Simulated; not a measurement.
# Timings for HfW16Se32Cl4: PBE, HSE06 and more

The system is a slab of composition HfW16Se32Cl4. A run at the HSE06-D3(BJ) level (53 atoms, 1×1×1 k mesh) needed 2.7 min, on 8 threads of an Intel Xeon 6975P-C (Granite Rapids). Every run below took under five minutes.

Cell: 53 atoms, edges of 13.128, 13.128 and 18.840 Å, angles of 90°, 90° and 120°. Single points, computed with an electronic-structure code. Settings: a 1×1×1 k mesh; no spin polarisation. Each one ran with 8 threads of an Intel Xeon 6975P-C (Granite Rapids).

| Method | Basis | Gap (eV) | Largest force (eV/Å) | Wall time | Notes |
| --- | --- | --- | --- | --- | --- |
| LDA | PAW, 420 eV | 2.28 | 0.618 | 9.2 s | also forces |
| PBE | PAW, 420 eV | 2.31 | 0.116 | 9.3 s | also forces |
| r²SCAN | PAW, 500 eV | 2.47 | 0.254 | 37 s | also forces |
| HSE06-D3(BJ) | PAW, 420 eV | 2.91 | – | 2.7 min |  |

No ratio to PBE is drawn for r²SCAN or HSE06-D3(BJ), since the runs differ in settings. The gap is 0.60 eV wider with HSE06-D3(BJ) than with PBE.

The HSE06-D3(BJ) run was launched with `dft run input.yaml --threads 8 --pin off --max-ram 15360MiB --backend cpu --events-out ev --progress --plain --runs-dir out`.

Each time is the wall time of a single run on a shared host, where other jobs can slow it. The times of the program are those of a development build of December 2026. Gaps lie between the cell's highest filled and lowest empty level on the k mesh. The results hold for the settings shown, and need not be converged.
